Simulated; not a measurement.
# What PBE and CCSD(T) cost for C4H12Cl2N2Zr

C4H12Cl2N2Zr has 21 atoms, and is taken here as neutral and with spin multiplicity 1. A run at the CCSD(T)/def2-TZVP level (372 basis functions) finished in 23 s, on one NVIDIA H100 GPU and 2 threads of an AMD EPYC 7R13 (Zen 3), building on an earlier run. Every run below took under a minute.

Neighbour distances include: Zr–Cl 2.39 to 2.40 Å, Zr–N 2.01 Å, Zr–C 2.89 to 2.90 Å, C–N 1.44 to 1.45 Å. Single points, computed with an electronic-structure code. Settings: no search from other starts. Each run used one NVIDIA H100 GPU and 2 threads of an AMD EPYC 7R13 (Zen 3).

| Method | Basis | Energy (hartree) | Correlation energy (hartree) | HOMO–LUMO gap (eV) | Dipole (D) | Wall time | Notes |
| --- | --- | --- | --- | --- | --- | --- | --- |
| PBE-D4 | def2-TZVP (372 functions) | −1236.26594 | – | 3.52 | – | 3.0 s | core potential; started from an earlier run |
| r²SCAN-D4 | def2-TZVP (372 functions) | −1236.77637 | – | 3.91 | 4.08 | 4.9 s | core potential; started from an earlier run; also forces |
| HF | STO-3G (87 functions) | −4676.84859 | – | 13.17 | – | 2.6 s |  |
| BHLYP-D4 | def2-TZVP (372 functions) | −1236.72433 | – | 7.78 | – | 4.1 s | core potential; started from an earlier run |
| LC-ωPBE | def2-TZVP (372 functions) | −1236.55240 | – | 10.52 | – | 3.4 s | core potential; started from an earlier run |
| ωB97M-V | def2-TZVP (372 functions) | −1236.69378 | – | 9.88 | – | 6.0 s | core potential; started from an earlier run |
| RPA@PBE | def2-TZVP (372 functions) | −1235.99018 | −2.87715 | – | – | 5.5 s | 16 frozen orbitals; core potential; started from an earlier run |
| CCSD(T) | def2-TZVP (372 functions) | −1235.18470 | −1.95337 | – | – | 23 s | 16 frozen orbitals; core potential; started from an earlier run |

No ratio to PBE-D4/def2-TZVP is drawn for the higher levels, because of different settings or a start from an earlier run.

Another geometry was used too. Neighbour distances include: Zr–Cl 2.07 to 2.55 Å, Zr–N 2.37 to 2.43 Å, Zr–C 3.03 to 3.13 Å, C–N 1.30 to 1.46 Å. No bond of normal length joins C4H11Cl2N2Zr and H, which come within 1.43 Å. The geometry need not be a minimum. Single point with forces, run with an electronic-structure code. Settings: def2-mTZVP (227 functions); no search from other starts; core potential. PBE-QIDH (16 frozen orbitals) took 12 s on one NVIDIA H100 GPU and 2 threads of an AMD EPYC 7R13 (Zen 3). Result: energy −1235.46947 hartree.

The CCSD(T)/def2-TZVP run was launched with `dft run in.yaml --threads 2 --pin off --events-out ev --progress --plain --max-ram 32768MiB --backend cuda --devices 0, --max-vram 18GiB`.

Each time is the wall time of a single run on a host shared with other jobs, which makes it rough. Other jobs may have used the GPU too. The times of the program are those of a development build of December 2026. The results hold for the settings shown, and need not be converged.
